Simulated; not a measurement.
# How long does CCSD(T) take for HBr?

HBr has 2 atoms, and is taken here with a charge of −1 and with spin multiplicity 2. A run at the CCSD(T)/def2-TZVPP level (62 basis functions) finished in 1.7 s, on 1 thread of an Arm Neoverse V2.

No bond of normal length joins Br and H, which come within 2.27 Å. Single points, computed with an electronic-structure code. Settings: def2-TZVPP (62 functions); unrestricted. Each one ran with 1 thread of an Arm Neoverse V2.

| Method | Energy (hartree) | Correlation energy (hartree) | Wall time | Notes |
| --- | --- | --- | --- | --- |
| BLYP | −2574.76785 | – | 0.74 s |  |
| PBE | −2574.35321 | – | 0.64 s |  |
| r²SCAN | −2574.73047 | – | 1.6 s |  |
| HF | −2572.97606 | – | 0.32 s |  |
| B3LYP | −2574.77861 | – | 1.1 s |  |
| PBE0-D4 | −2574.44328 | – | 1.1 s |  |
| ωB97M-V | −2574.58799 | – | 4.8 s |  |
| B2PLYP | −2574.35544 | – | 1.3 s | 9 frozen orbitals |
| MP2 | −2573.26491 | −0.28886 | 0.40 s | 9 frozen orbitals |
| RPA@PBE | −2573.40855 | −0.45146 | 1.1 s | 9 frozen orbitals |
| CCSD(T) | −2573.28266 | −0.30661 | 1.7 s | 9 frozen orbitals |

No ratio to PBE is drawn for the higher levels, because of different settings or searches for a lower state. MP2 gives 94 % of the correlation energy of CCSD(T).

The CCSD(T) run was launched with `dft run molecule.yaml --threads 1 --pin off --max-ram 3480MiB --events-out events.jsonl --progress --plain --runs-dir runs`.

Times are wall-clock times, each measured once on a shared host, where other jobs can slow it. The program was a development build of December 2026, and later builds may differ in speed. Unless noted, its times include a search for a lower state from other starts. Results belong to these settings; their convergence is not shown here.
